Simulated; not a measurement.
# CFOSi: results and run times by method

CFOSi (SMILES O=C=[Si]F) has 4 atoms, and is taken here as neutral and with spin multiplicity 2. A run at the MP2/def2-TZVPP level (135 basis functions) needed 4.8 s, on 1 thread of an Intel Xeon 6975P-C (Granite Rapids).

Neighbour distances: Si–F 1.65 Å, Si–C 1.93 Å, C–O 1.15 Å. Single points, computed with an electronic-structure code. Settings: unrestricted. Each run used 1 thread of an Intel Xeon 6975P-C (Granite Rapids).
- PBE0 (def2-TZVPD, 160 functions; also forces): 5.1 s; energy −502.41169 hartree, dipole 0.87 D
- MP2 (def2-TZVPP, 135 functions; 8 frozen orbitals): 4.8 s; energy −501.90413 hartree, correlation energy −0.70366 hartree
- CCSD(T) (def2-SVP, 60 functions; 8 frozen orbitals): 2.5 s; energy −501.41276 hartree, correlation energy −0.58887 hartree

No ratio to PBE0/def2-TZVPD is drawn for MP2/def2-TZVPP or CCSD(T)/def2-SVP, since the runs differ in settings.

Another geometry was used too. Neighbour distances: Si–F 1.63 Å, Si–C 1.81 Å, C–O 1.17 Å. Single point, run with an electronic-structure code. Settings: def2-SVP (60 functions); unrestricted; no search from other starts. r²SCAN-D4 took 1.3 s on 1 thread of an Intel Xeon 6975P-C (Granite Rapids). Result: energy −502.25475 hartree.

The MP2/def2-TZVPP run was launched with `dft run input.yaml --threads 1 --pin off --max-ram 2610MiB --events-out events.jsonl --progress --plain --runs-dir runs`.

Times are wall-clock times, each measured once on a shared host, where other jobs can slow it. The times of the program are those of a development build of December 2026. Unless noted, its times include a search for a lower state from other starts. The results hold for the settings shown, and need not be converged.
